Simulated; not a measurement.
# Timings for AlPHCl: PBE, CCSDT(Q) and more

AlPHCl has 4 atoms, and is taken here as neutral and with spin multiplicity 5, which need not be its ground state. A run at the CCSDT(Q)/cc-pVDZ level (59 basis functions) finished in 7.5 s, on one NVIDIA H100 GPU and 2 threads of an AMD EPYC 7R13 (Zen 3). Every run below took under a minute.

Neighbour distances: Al–Cl 2.12 Å, Al–P 2.37 Å, P–H 1.43 Å. Single points, run with an electronic-structure code. Settings: cc-pVDZ (59 functions); unrestricted.

| Method | Energy (hartree) | Correlation energy (hartree) | Wall time | Hardware | Notes |
| --- | --- | --- | --- | --- | --- |
| PBE | −1043.94632 | – | 8.5 s | 1 thread, AMD EPYC 7R13 (Zen 3) |  |
| r²SCAN | −1044.35477 | – | 17 s | 1 thread, AMD EPYC 7R13 (Zen 3) |  |
| HF | −1042.65105 | – | 2.1 s | 1 thread, AMD EPYC 7R13 (Zen 3) |  |
| B3LYP | −1044.47608 | – | 5.5 s | 1 thread, AMD EPYC 7R13 (Zen 3) |  |
| PBE0 | −1044.04003 | – | 2.9 s | 1 thread, AMD EPYC 7R13 (Zen 3) |  |
| ωB97M-V | −1044.35326 | – | 12 s | 1 thread, AMD EPYC 7R13 (Zen 3) |  |
| B2PLYP | −1044.02682 | – | 2.8 s | 1 thread, AMD EPYC 7R13 (Zen 3) | 15 frozen orbitals |
| RPA@PBE | −1043.08672 | −0.47420 | 13 s | 1 thread, AMD EPYC 7R13 (Zen 3) | 15 frozen orbitals |
| CCSD(T) | −1042.94413 | −0.29309 | 13 s | 1 thread, AMD EPYC 7R13 (Zen 3) | 15 frozen orbitals |
| CCSDT(Q) | −1042.94593 | −0.29488 | 7.5 s | 1 × NVIDIA H100 + 2 threads, AMD EPYC 7R13 (Zen 3) | 15 frozen orbitals |

No ratio to PBE is drawn for the higher levels, because of different hardware or searches for a lower state. CCSDT(Q) lies 1.80 millihartree below CCSD(T). A busy host probably lengthened the run of HF.

The CCSDT(Q) run was launched with `dft run in.yaml --threads 2 --pin off --events-out ev --progress --plain --max-ram 16896MiB --backend cuda --devices 0, --max-vram 18GiB`.

Times are wall-clock times, each measured once on a shared host, where other jobs can slow it. Other jobs may have used the GPU too. The program was a development build of December 2026, and later builds may differ in speed. Unless noted, its times include a search for a lower state from other starts. Results belong to these settings; their convergence is not shown here.
